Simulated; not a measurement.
The cost of calculations on NaSiSF

NaSiSF has 4 atoms, and is taken here as neutral and with spin multiplicity 1. A run at the CCSD(T)/def2-TZVPP level (147 basis functions) took 25 s, on 2 threads of an Arm Neoverse V1. Every run below took under a minute.

Neighbour distances: Si–S 2.00 Å, Na–Si 2.65 Å, Si–F 1.79 Å, Na–F 1.99 Å. Single points, computed with an electronic-structure code. Hardware for each run: 2 threads of an Arm Neoverse V1.

Method     Basis                    Energy (hartree)  Wall time  Notes
r²SCAN-D4  def2-SVP (65 functions)  −949.44070        1.2 s      no search from other starts
HF         STO-3G (32 functions)    −936.65661        0.12 s

No ratio is drawn from the two times, since the runs differ in settings.

Another geometry was used too. Neighbour distances: Si–S 1.97 Å, Na–Si 2.72 Å, Si–F 1.74 Å, Na–F 2.17 Å. Single point, run with an electronic-structure code. Settings: def2-TZVPP (147 functions). CCSD(T) (12 frozen orbitals) took 25 s on 2 threads of an Arm Neoverse V1. Result: energy −948.66892 hartree, correlation energy −0.75097 hartree.

The CCSD(T)/def2-TZVPP run was launched with:
    dft run input.yaml --threads 2 --pin off --max-ram 4350MiB --events-out events.jsonl --progress --plain --runs-dir runs

Each time is the wall time of a single run on a shared host, where other jobs can slow it. The times of the program are those of a development build of December 2026. Unless noted, its times include a search for a lower state from other starts. The results hold for the settings shown, and need not be converged.
